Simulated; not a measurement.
# Timings for H2SO4: r²SCAN, MP2 and more

H2SO4 (SMILES [O-][S+](O)OO) has 7 atoms, and is taken here as neutral and with spin multiplicity 1. A run at the MP2/def2-TZVPP level (194 basis functions) took 6.3 s, on 1 thread of an Arm Neoverse V1. Every run below took under a minute.

Neighbour distances: S–O 1.49 to 1.78 Å, O–O 1.44 Å, O–H 0.99 Å. Single points, run with an electronic-structure code. Each one ran with 1 thread of an Arm Neoverse V1.
- PBE0 (def2-TZVPD, 224 functions; also forces): 13 s; energy −699.87128 hartree, HOMO–LUMO gap 7.01 eV, dipole 0.62 D
- MP2 (def2-TZVPP, 194 functions; 9 frozen orbitals): 6.3 s; energy −699.28819 hartree, correlation energy −1.16123 hartree
- CCSD(T) (def2-SVP, 84 functions; 9 frozen orbitals): 8.1 s; energy −698.51856 hartree, correlation energy −0.95261 hartree

No ratio to PBE0/def2-TZVPD is drawn for MP2/def2-TZVPP or CCSD(T)/def2-SVP, since the runs differ in settings.

Another geometry was used too. Neighbour distances: S–O 1.45 to 1.69 Å, O–O 1.40 Å, O–H 0.96 to 0.99 Å. Single point, run with an electronic-structure code. Settings: def2-SVP (84 functions); no search from other starts. r²SCAN-D4 took 2.1 s on 1 thread of an Arm Neoverse V1. Result: energy −699.60357 hartree.

The MP2/def2-TZVPP run was launched with `dft run input.yaml --threads 1 --pin off --max-ram 2610MiB --events-out events.jsonl --progress --plain --runs-dir runs`.

Times are wall-clock times, each measured once on a shared host, where other jobs can slow it. The program was a development build of December 2026, and later builds may differ in speed. Unless noted, its times include a search for a lower state from other starts. Results belong to these settings; their convergence is not shown here.
